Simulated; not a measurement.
# How long does CCSD(T) take for H4SeO?

H4SeO (SMILES O.[SeH2]) has 6 atoms, and is taken here as neutral and with spin multiplicity 1. A run at the CCSD(T)/def2-TZVPPD level (165 basis functions) needed 44 s, on 2 threads of an Arm Neoverse V1.

Neighbour distances: Se–H 1.46 to 1.47 Å, O–H 0.96 Å. No bond of normal length joins H2O and H2Se, which come within 2.90 Å. Single points, run with an electronic-structure code. Hardware for each run: 2 threads of an Arm Neoverse V1.

| Method | Basis | Energy (hartree) | Correlation energy (hartree) | Wall time | Notes |
| --- | --- | --- | --- | --- | --- |
| BLYP-D4 | def2-TZVPPD (165 functions) | −2479.24119 | – | 2.1 s |  |
| PBE-D4 | def2-TZVPPD (165 functions) | −2478.77267 | – | 1.6 s |  |
| B97M-V | def2-TZVPPD (165 functions) | −2478.75475 | – | 7.5 s |  |
| r²SCAN-D4 | def2-TZVPPD (165 functions) | −2479.16586 | – | 3.6 s |  |
| HF | STO-3G (27 functions) | −2449.65591 | – | 0.10 s |  |
| B3LYP-D4 | def2-TZVPPD (165 functions) | −2479.26505 | – | 2.6 s |  |
| HSE06-D4 | def2-TZVPPD (165 functions) | −2478.85000 | – | 2.6 s |  |
| ωB97M-V | def2-TZVPPD (165 functions) | −2479.04563 | – | 7.5 s |  |
| B2PLYP | def2-TZVPPD (165 functions) | −2478.78789 | – | 4.1 s | 10 frozen orbitals |
| MP2 | def2-QZVPPD (296 functions) | −2477.99698 | −0.87712 | 11 s | 10 frozen orbitals |
| CCSD(T) | def2-TZVPPD (165 functions) | −2477.66104 | −0.59164 | 44 s | 10 frozen orbitals |

At the same numerical settings on the same kind of machine, ωB97M-V/def2-TZVPPD took about 4.8 times as long as PBE-D4/def2-TZVPPD, B2PLYP/def2-TZVPPD about 2.6 times and CCSD(T)/def2-TZVPPD about 28 times. No ratio to PBE-D4/def2-TZVPPD is drawn for MP2/def2-QZVPPD, since the runs differ in settings.

The CCSD(T)/def2-TZVPPD run was launched with `dft run in.yaml --threads 2 --pin off --events-out ev --progress --plain --max-ram 5222MiB`.

Times are wall-clock times, each measured once on a host shared with other jobs, which makes it rough. The times of the program are those of a development build of December 2026. Unless noted, its times include a search for a lower state from other starts. Results belong to these settings; their convergence is not shown here.
